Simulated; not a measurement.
# K3TaN2: results and run times by method

The system is a crystal of composition K3TaN2. A run at the r²SCAN level (6 atoms, 12×12×12 k mesh) needed 2.2 min, on 1 thread of an Intel Xeon Platinum 8259CL (Cascade Lake). Every run below took under ten minutes.

Cell: 6 atoms, space group R3m, edges of 14.692 Å, angles of 12.9°, 22.84 Å³ per atom. Single points with forces and stress, run with an electronic-structure code. Settings: a 12×12×12 k mesh; no spin polarisation. Each run used 1 thread of an Intel Xeon Platinum 8259CL (Cascade Lake).
- PBE (plane waves to 420 eV with PAW; also bands on a path, DOS, Bader charges and populations): 5.5 min; no gap, pressure 0.0 GPa, largest force 0.005 eV/Å
- r²SCAN (plane waves to 500 eV with PAW): 2.2 min; no gap, pressure −1.6 GPa, largest force 0.202 eV/Å

No ratio is drawn from the two times, since the runs differ in settings.

The r²SCAN run was launched with `dft run input.yaml --threads 1 --pin off --max-ram 2560MiB --backend cpu --events-out ev --progress --plain --runs-dir out`.

Each time is the wall time of a single run on a shared host, where other jobs can slow it. The times of the program are those of a development build of December 2026. The results hold for the settings shown, and need not be converged.
